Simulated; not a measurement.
How long does PBE0 take for Mg6Te6?

Mg6Te6 has 12 atoms, and is taken here as neutral and with spin multiplicity 3, which need not be its ground state. A run at the PBE0-D4/def2-SVP level (264 basis functions) finished in 2.6 min, on 4 threads of an Arm Neoverse V2.

Neighbour distances: Mg–Te 2.63 Å. Single points, computed with an electronic-structure code. Settings: def2-SVP (264 functions); unrestricted; no search from other starts; core potential. Each one ran with 4 threads of an Arm Neoverse V2.

Method     Energy (hartree)  Wall time  Notes
PBE-D4     −2807.89886       50 s       started from an earlier run
r²SCAN-D4  −2809.15392       4.4 min    started from an earlier run
PBE0-D4    −2808.11449       2.6 min

No ratio to PBE-D4 is drawn for r²SCAN-D4 or PBE0-D4, because of different settings or a start from an earlier run.

The PBE0-D4 run was launched with:
    dft run in.yaml --threads 4 --pin off --events-out ev --progress --plain --max-ram 6963MiB

Each time is the wall time of a single run on a shared host, where other jobs can slow it. The program was a development build of December 2026, and later builds may differ in speed. Results belong to these settings; their convergence is not shown here.
